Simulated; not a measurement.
C2H7AlO2 at 11 levels of theory: results, times and hardware

C2H7AlO2 (SMILES CO[CH2][AlH][OH]) has 12 atoms, and is taken here as neutral and with spin multiplicity 1. A run at the CCSD(T)/def2-TZVPP level (264 basis functions) needed 82 s, on 4 threads of an Intel Xeon Platinum 8581C (Emerald Rapids). Every run below took under five minutes.

Neighbour distances include: Al–O 1.70 Å, Al–C 1.99 Å, C–O 1.40 to 1.42 Å, Al–H 1.58 Å. Single points, run with an electronic-structure code. Each run used 4 threads of an Intel Xeon Platinum 8581C (Emerald Rapids).

Method        Basis                       Energy (hartree)  Correlation energy (hartree)  HOMO–LUMO gap (eV)  Dipole (D)  Wall time  Notes
BLYP-D4       def2-TZVPP (264 functions)  −473.38340        –                             3.96                –           1.6 s
revPBE-D4     def2-TZVPP (264 functions)  −473.32525        –                             3.99                –           1.4 s
B97M-V        def2-TZVPP (264 functions)  −473.33014        –                             4.47                –           4.9 s
r²SCAN-D4     def2-TZVPP (264 functions)  −473.28168        –                             4.53                1.42        2.9 s      also forces
CAM-B3LYP-D4  def2-TZVPP (264 functions)  −473.35317        –                             8.42                –           2.5 s
HSE06-D4      def2-TZVPP (264 functions)  −473.04320        –                             5.34                –           2.2 s
PBE0-D4       def2-TZVPP (264 functions)  −473.06150        –                             6.11                –           2.1 s
PBE-QIDH      def2-TZVPP (264 functions)  −472.93680        –                             –                   –           4.2 s      9 frozen orbitals
MP2           def2-QZVPP (508 functions)  −472.57955        −0.97677                      –                   –           18 s       9 frozen orbitals
RPA@PBE       def2-TZVPP (264 functions)  −473.00279        −1.47832                      –                   –           4.7 s      9 frozen orbitals
CCSD(T)       def2-TZVPP (264 functions)  −472.56505        −0.98077                      –                   –           82 s       9 frozen orbitals

At the same numerical settings on the same kind of machine, PBE-QIDH/def2-TZVPP took about 2.7 times as long as BLYP-D4/def2-TZVPP, RPA@PBE/def2-TZVPP about 3.0 times and CCSD(T)/def2-TZVPP about 53 times. No ratio to BLYP-D4/def2-TZVPP is drawn for r²SCAN-D4/def2-TZVPP or MP2/def2-QZVPP, since the runs differ in settings.

The CCSD(T)/def2-TZVPP run was launched with:
    dft run in.yaml --threads 4 --pin off --events-out ev --progress --plain --max-ram 10444MiB

Each time is the wall time of a single run on a host shared with other jobs, which makes it rough. The program was a development build of December 2026, and later builds may differ in speed. Unless noted, its times include a search for a lower state from other starts. The results hold for the settings shown, and need not be converged.
